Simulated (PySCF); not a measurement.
# The cost of calculations on C5H10GeO2

C5H10GeO2 (SMILES CC#[C][GeH]([O]C)[O]C) has 18 atoms, and is taken here as neutral and with spin multiplicity 1. An NMR calculation at the PBE0/pcSseg-1 level (210 basis functions) needed 81 s in PySCF, on 1 thread of an Intel Xeon at 2.5 GHz.

Neighbour distances include: Ge–O 1.77 Å, Ge–C 1.88 Å, C–O 1.40 Å, C–C 1.22 to 1.45 Å. TDDFT calculation with polarisability, run with PySCF 2.14.0 (with in-house routines). Settings: def2-SVPD (264 functions); density fitting; continuum solvent, chloroform. ωB97X-D (6 singlets) took 2.3 min on 1 thread of an Intel Xeon at 2.5 GHz. Result: lowest singlet excitation 6.04 eV, HOMO–LUMO gap 11.49 eV.

The geometry is the same as above. NMR calculation, run with PySCF 2.14.0 (with in-house routines). Settings: pcSseg-1 (210 functions); density fitting; continuum solvent, methanol. PBE0 took 81 s on 1 thread of an Intel Xeon at 2.5 GHz. Result: mean C shielding 123.7 ppm, mean H shielding 27.83 ppm, HOMO–LUMO gap 7.88 eV.

Times are wall-clock times, each measured once on a shared host, where other jobs can slow it. Results belong to these settings; their convergence is not shown here.
